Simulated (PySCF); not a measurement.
# How long does B3LYP take for C5H6FN?

C5H6FN (SMILES CC(F)=C(C)C#N) has 13 atoms, and is taken here as neutral and with spin multiplicity 1. An NMR calculation at the B3LYP/aug-cc-pVDZ level (215 basis functions) took 28 s in PySCF, on 1 thread of an Arm Neoverse V2. Every run below took under a minute.

Neighbour distances: C–F 1.35 Å, C–N 1.15 Å, C–C 1.34 to 1.50 Å, C–H 1.09 Å. NMR calculations with field gradients, run with PySCF 2.14.0 (with in-house routines). Settings: density fitting. Each one ran with 1 thread of an Arm Neoverse V2.

| Method | Basis | Mean C shielding (ppm) | Mean H shielding (ppm) | HOMO–LUMO gap (eV) | Wall time | Notes |
| --- | --- | --- | --- | --- | --- | --- |
| BLYP | 6-31G (75 functions) | 112.7 | 30.88 | 4.55 | 10 s | also a triplet excitation |
| B3LYP | aug-cc-pVDZ (215 functions) | 111.1 | 29.75 | 6.13 | 28 s |  |
| PBE0 | pcSseg-1 (149 functions) | 99.3 | 29.52 | 6.60 | 15 s |  |

No ratio to BLYP/6-31G is drawn for B3LYP/aug-cc-pVDZ or PBE0/pcSseg-1, since the runs differ in settings.

Times are wall-clock times, each measured once on a shared host, where other jobs can slow it. The results hold for the settings shown, and need not be converged.
